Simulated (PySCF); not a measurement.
# What PBE0 and B3LYP cost for C5H13NO3Si

C5H13NO3Si (SMILES CO[SiH2]OCC(=O)N(C)C) has 23 atoms, and is taken here as neutral and with spin multiplicity 1. An NMR calculation at the B3LYP/pcSseg-1 level (242 basis functions) finished in 55 s in PySCF, on 1 thread of an Arm Neoverse V1.

Neighbour distances include: Si–O 1.68 to 1.70 Å, C–O 1.23 to 1.39 Å, C–N 1.35 to 1.44 Å, C–C 1.52 Å. NMR calculations, run with PySCF 2.14.0 (with in-house routines). Settings: pcSseg-1 (242 functions); density fitting. Each run used 1 thread of an Arm Neoverse V1.
- B3LYP: 55 s; mean C shielding 106.1 ppm, mean H shielding 27.81 ppm, HOMO–LUMO gap 6.74 eV
- PBE0 (also field gradients): 52 s; mean C shielding 111.9 ppm, mean H shielding 27.70 ppm, HOMO–LUMO gap 7.27 eV

No ratio is drawn from the two times, since the runs differ in settings.

Times are wall-clock times, each measured once on a shared host, where other jobs can slow it. Results belong to these settings; their convergence is not shown here.
